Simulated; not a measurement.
# CH2AlBrF: results and run times by method

CH2AlBrF (SMILES [CH2+][Al]([F])[Br]) has 6 atoms, and is taken here with a charge of +1 and with spin multiplicity 1. A run at the r²SCAN-D4/def2-SVP level (88 basis functions) needed 0.76 s, on 2 threads of an Intel Xeon 6975P-C (Granite Rapids). Every run below took under ten seconds.

Neighbour distances: Al–Br 2.26 Å, Al–F 1.62 Å, Al–C 2.05 Å, C–H 1.09 to 1.10 Å. Single points, computed with an electronic-structure code. Each run used 2 threads of an Intel Xeon 6975P-C (Granite Rapids).

| Method | Basis | Energy (hartree) | HOMO–LUMO gap (eV) | Wall time | Notes |
| --- | --- | --- | --- | --- | --- |
| r²SCAN-D4 | def2-SVP (88 functions) | −2954.86635 | 0.28 | 0.76 s | no search from other starts |
| HF | STO-3G (39 functions) | −2920.11428 | – | 0.10 s |  |

No ratio is drawn from the two times, since the runs differ in settings.

The r²SCAN-D4/def2-SVP run was launched with `dft run input.yaml --threads 2 --pin off --max-ram 4350MiB --events-out events.jsonl --progress --plain --runs-dir runs`.

Each time is the wall time of a single run on a host shared with other jobs, which makes it rough. The program was a development build of December 2026, and later builds may differ in speed. Unless noted, its times include a search for a lower state from other starts. The results hold for the settings shown, and need not be converged.
